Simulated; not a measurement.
# C6H16O4Zr: results and run times by method

C6H16O4Zr (SMILES CC(C)[O][Zr]([OH])([OH])[O]C(C)C) has 27 atoms, and is taken here as neutral and with spin multiplicity 1. A run at the CCSD(T)/def2-TZVPP level (590 basis functions) needed 89 s, on one NVIDIA H100 GPU and 11 threads of an AMD EPYC 7R13 (Zen 3).

Neighbour distances include: Zr–O 1.92 to 1.94 Å, C–O 1.40 Å, C–C 1.52 Å, O–H 0.95 Å. Single points, computed with an electronic-structure code. Settings: core potential. Hardware for each run: one NVIDIA H100 GPU and 11 threads of an AMD EPYC 7R13 (Zen 3).

| Method | Basis | Energy (hartree) | Correlation energy (hartree) | HOMO–LUMO gap (eV) | Dipole (D) | Wall time | Notes |
| --- | --- | --- | --- | --- | --- | --- | --- |
| LDA | def2-TZVPP (590 functions) | −582.22564 | – | 5.58 | – | 8.5 s |  |
| BLYP-D4 | def2-TZVPP (590 functions) | −586.55818 | – | 5.45 | – | 3.5 s |  |
| B97M-V | def2-TZVPP (590 functions) | −586.65439 | – | 6.00 | – | 10 s |  |
| r²SCAN-D4 | def2-TZVPP (590 functions) | −586.46386 | – | 6.40 | 0.44 | 4.9 s | also forces |
| BHLYP-D4 | def2-TZVPP (590 functions) | −586.35878 | – | 9.58 | – | 9.0 s |  |
| HSE06-D4 | def2-TZVPP (590 functions) | −586.08310 | – | 6.95 | – | 7.0 s |  |
| PBE0-D4 | def2-TZVPP (590 functions) | −586.11422 | – | 7.68 | – | 8.5 s |  |
| PBE-QIDH | def2-TZVPP (590 functions) | −585.97235 | – | – | – | 11 s | 10 frozen orbitals |
| MP2 | def2-QZVPP (1131 functions) | −585.59942 | −2.55767 | – | – | 9.0 s | 10 frozen orbitals |
| RPA@PBE | def2-TZVPP (590 functions) | −586.60402 | −3.73613 | – | – | 16 s | 10 frozen orbitals |
| CCSD(T) | def2-TZVPP (590 functions) | −585.53322 | −2.52131 | – | – | 89 s | 10 frozen orbitals |

No ratio to LDA/def2-TZVPP is drawn for the higher levels, because of different settings or a GPU on a shared host.

The CCSD(T)/def2-TZVPP run was launched with `dft run in.yaml --threads 11 --pin off --events-out ev --progress --plain --max-ram 174080MiB --backend cuda --devices 0, --max-vram 75GiB`.

Each time is the wall time of a single run on a shared host, where other jobs can slow it. The program was a development build of December 2026, and later builds may differ in speed. Unless noted, its times include a search for a lower state from other starts. Results belong to these settings; their convergence is not shown here.
